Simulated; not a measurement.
# The cost of calculations on C2H3F2

C2H3F2 (SMILES F[CH+]CF) has 7 atoms, and is taken here with a charge of +1 and with spin multiplicity 1. A run at the CCSD(T)/def2-TZVPP level (166 basis functions) needed 37 s, on 2 threads of an Arm Neoverse V1.

Neighbour distances: C–F 1.24 to 1.33 Å, C–C 1.44 Å, C–H 1.10 to 1.11 Å. Single points, computed with an electronic-structure code. Settings: def2-TZVPP (166 functions). Each run used 2 threads of an Arm Neoverse V1.

| Method | Energy (hartree) | Correlation energy (hartree) | HOMO–LUMO gap (eV) | Wall time | Notes |
| --- | --- | --- | --- | --- | --- |
| PBE-D4 | −277.15118 | – | – | 1.3 s |  |
| r²SCAN-D4 | −277.30794 | – | – | 2.9 s |  |
| B3LYP-D4 | −277.44166 | – | – | 1.8 s |  |
| PBE0-D4 | −277.15322 | – | 6.55 | 1.7 s |  |
| ωB97M-V | −277.35040 | – | – | 6.0 s |  |
| CCSD(T) | −276.96214 | −0.84173 | – | 37 s | 4 frozen orbitals |

With matching settings and hardware, r²SCAN-D4 took about 2.2 times as long as PBE-D4, ωB97M-V about 4.6 times and CCSD(T) about 28 times.

Neighbour distances at the start: C–F 1.26 to 1.33 Å, C–C 1.43 Å, C–H 1.10 to 1.12 Å. Geometry optimisations, computed with an electronic-structure code.

| Method | Basis | Energy (hartree) | Wall time | Hardware |
| --- | --- | --- | --- | --- |
| r²SCAN | def2-SVP (71 functions) | −276.96736 | 36 s | 1 thread, AMD EPYC (Zen 3) |
| PBE0-D4 | def2-TZVP (142 functions) | −277.15207 | 14 s | 2 threads, Arm Neoverse V1 |

No ratio is drawn from the two times, since the runs differ in hardware and settings.

The CCSD(T)/def2-TZVPP run was launched with `dft run in.yaml --threads 2 --pin off --events-out ev --progress --plain --max-ram 4352MiB`.

Each time is the wall time of a single run on a host shared with other jobs, which makes it rough. The times of the program are those of a development build of December 2026. Unless noted, its times include a search for a lower state from other starts. Results belong to these settings; their convergence is not shown here.
